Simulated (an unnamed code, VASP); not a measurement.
How long does G₀W₀@PBE take for Ba2TeSe?

The system is a crystal of composition Ba2TeSe. A run at the G₀W₀@PBE level (4 atoms, 4×4×4 k mesh) needed 29 min in the unnamed code, on 2 threads of an Arm Neoverse V1.

Cell: 4 atoms, space group R-3m, edges of 8.410 Å, angles of 33.5°, 40.23 Å³ per atom. Single points, run with the unnamed code. Settings: no spin polarisation.

Method    Basis        k mesh  Gap (eV)  Pressure (GPa)  Largest force (eV/Å)  Wall time  Hardware                    Notes
PBE       PAW, 420 eV  6×6×6   1.70      0.1             0.010                 6.5 s      2 threads, Arm Neoverse V1  also forces, stress and bands on a path
r²SCAN    PAW, 500 eV  4×4×4   2.05      0.0             0.003                 7.1 s      4 threads, Arm Neoverse N1  also forces, stress and fields on a grid
HSE06     PAW, 420 eV  4×4×4   2.43      −0.2            0.020                 95 s       4 threads, Arm Neoverse N1  also forces and stress
G₀W₀@PBE  PAW, 420 eV  4×4×4   2.78      –               –                     29 min     2 threads, Arm Neoverse V1  605 empty bands; screening to 140 eV; contour deformation

No ratio to PBE is drawn for r²SCAN, HSE06 or G₀W₀@PBE, since the runs differ in hardware or settings. The 2.78 eV of G₀W₀@PBE is a quasiparticle gap; its starting point has 1.70 eV.

Starting cell: 4 atoms, space group R-3m, edges of 8.419 Å, angles of 33.4°, 40.34 Å³ per atom. Relaxation of cell and atoms, run with VASP 6.6.1. Settings: plane waves to 550 eV with PAW (Ba_sv, Se, Te); a 6×6×6 k mesh; no spin polarisation. r²SCAN result: relaxed volume 40.67 Å³/atom, gap 2.00 eV.

The G₀W₀@PBE run was launched with:
    dft run input.yaml --threads 2 --pin off --max-ram 3686MiB --backend cpu --events-out ev --progress --plain --runs-dir out

Each time is the wall time of a single run on a host shared with other jobs, which makes it rough. The times of the unnamed code are those of a development build of December 2026. Gaps are read on the k mesh, which can miss the band edges. Results belong to these settings; their convergence is not shown here.
